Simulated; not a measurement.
# Li3Sn at 9 levels of theory: results, times and hardware

Li3Sn has 4 atoms, and is taken here with a charge of +1 and with spin multiplicity 1. A run at the CCSD(T)/def2-TZVPP level (107 basis functions) needed 4.6 s, on 4 threads of an Arm Neoverse V1, building on an earlier run.

Neighbour distances: Li–Sn 2.70 Å. Single points, run with an electronic-structure code. Settings: core potential. Each one ran with 4 threads of an Arm Neoverse V1.

| Method | Basis | Energy (hartree) | Correlation energy (hartree) | HOMO–LUMO gap (eV) | Wall time | Notes |
| --- | --- | --- | --- | --- | --- | --- |
| PBE-D4 | def2-TZVP (92 functions) | −236.62357 | – | 0.65 | 0.60 s | no search from other starts; started from an earlier run |
| revPBE-D4 | def2-TZVP (92 functions) | −236.74300 | – | 0.70 | 0.65 s | no search from other starts; started from an earlier run |
| r²SCAN-D4 | def2-TZVP (92 functions) | −236.75912 | – | 0.88 | 1.4 s | no search from other starts; started from an earlier run |
| r²SCANh-D4 | def2-TZVP (92 functions) | −236.74849 | – | 1.44 | 1.4 s | no search from other starts; started from an earlier run |
| ωB97M-V | def2-mTZVPP (69 functions) | −236.63033 | – | – | 2.9 s |  |
| ωB97X-V | def2-TZVP (92 functions) | −236.66012 | – | 5.98 | 2.3 s | no search from other starts; started from an earlier run |
| MP2 | def2-TZVP (92 functions) | −235.97710 | −0.40535 | – | 0.55 s | 4 frozen orbitals; no search from other starts; started from an earlier run |
| RPA@PBE | def2-TZVP (92 functions) | −236.19869 | −0.64718 | – | 1.4 s | 4 frozen orbitals; no search from other starts; started from an earlier run |
| CCSD(T) | def2-TZVPP (107 functions) | −236.00610 | −0.43376 | – | 4.6 s | 4 frozen orbitals; no search from other starts; started from an earlier run |

No ratio to PBE-D4/def2-TZVP is drawn for the higher levels, because of different settings or a start from an earlier run.

The CCSD(T)/def2-TZVPP run was launched with `dft run in.yaml --threads 4 --pin off --events-out ev --progress --plain --max-ram 3916MiB`.

Times are wall-clock times, each measured once on a shared host, where other jobs can slow it. The program was a development build of December 2026, and later builds may differ in speed. Unless noted, its times include a search for a lower state from other starts. Results belong to these settings; their convergence is not shown here.
